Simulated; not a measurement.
# The cost of calculations on C2H7Si

C2H7Si has 10 atoms, and is taken here with a charge of −1 and with spin multiplicity 1. A run at the CCSD(T)/def2-TZVPPD level (241 basis functions) took 5.8 min, on 2 threads of an Intel Xeon Platinum 8259CL (Cascade Lake).

Neighbour distances: Si–C 1.97 Å, C–C 1.52 Å, Si–H 1.55 Å, C–H 1.10 Å. Single points, computed with an electronic-structure code. Settings: def2-TZVPPD (241 functions). Hardware for each run: 2 threads of an Intel Xeon Platinum 8259CL (Cascade Lake).

| Method | Energy (hartree) | Correlation energy (hartree) | HOMO–LUMO gap (eV) | Wall time | Notes |
| --- | --- | --- | --- | --- | --- |
| PBE-D4 | −369.67800 | – | – | 3.9 s |  |
| r²SCAN-D4 | −369.86010 | – | – | 6.0 s |  |
| B3LYP-D4 | −369.98582 | – | – | 6.0 s |  |
| PBE0-D4 | −369.72108 | – | 3.57 | 4.3 s |  |
| ωB97M-V | −369.85980 | – | – | 16 s |  |
| CCSD(T) | −369.31437 | −0.57558 | – | 5.8 min | 7 frozen orbitals |

With matching settings and hardware, r²SCAN-D4 took about 1.6 times as long as PBE-D4, ωB97M-V about 4.2 times and CCSD(T) about 90 times. The highest filled level lies above zero in at least one run, where the extra charge is then held only by the finite basis.

The CCSD(T) run was launched with `dft run in.yaml --threads 2 --pin off --events-out ev --progress --plain --max-ram 4352MiB`.

Times are wall-clock times, each measured once on a shared host, where other jobs can slow it. The program was a development build of December 2026, and later builds may differ in speed. Unless noted, its times include a search for a lower state from other starts. The results hold for the settings shown, and need not be converged.
